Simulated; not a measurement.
What PBEsol and HSE06 cost for MnGe64

The system is a supercell of composition MnGe64 with a charge of +4 per cell. A run at the HSE06 level (65 atoms, 1×1×1 shifted k mesh) finished in 86 s, on one NVIDIA GB200 GPU and 8 threads of an Arm Neoverse V2. Every run below took under five minutes.

Cell: 65 atoms, edges of 11.351 Å, angles of 90°, 22.50 Å³ per atom. Single point with forces, populations and analysis of states, run with an electronic-structure code. Settings: plane waves to 420 eV with PAW; a 1×1×1 shifted k mesh; spin-polarised; symmetry off. HSE06 took 86 s on one NVIDIA GB200 GPU and 8 threads of an Arm Neoverse V2. Result: largest force 0.528 eV/Å.

At one k point in this cell, the results of HSE06 may be off. The forces show that the atoms are well away from equilibrium.

Starting cell: 65 atoms, edges of 11.351 Å, angles of 90°, 22.50 Å³ per atom. Its atoms' positions may differ from those above. Relaxation of the atoms, run with an electronic-structure code. Further output: populations. Settings: plane waves to 420 eV with PAW; a 1×1×1 shifted k mesh; spin-polarised; symmetry off. PBEsol took 11 s on one NVIDIA GB200 GPU and 8 threads of an Arm Neoverse V2. Result: gap 0.20 eV, net moment 3.00 μB.

The HSE06 run was launched with:
    dft run in.yaml --threads 8 --pin off --max-ram 118750MiB --runs-dir r --events-out ev --progress --plain --backend cuda --devices 0, --max-vram 170GiB

Each time is the wall time of a single run on a host shared with other jobs, which makes it rough. Other jobs may have used the GPU too. The times of the program are those of a development build of December 2026. With spin, its times can include a search for a lower state. Gaps lie between the cell's highest filled and lowest empty level on the k mesh. The results hold for the settings shown, and need not be converged.
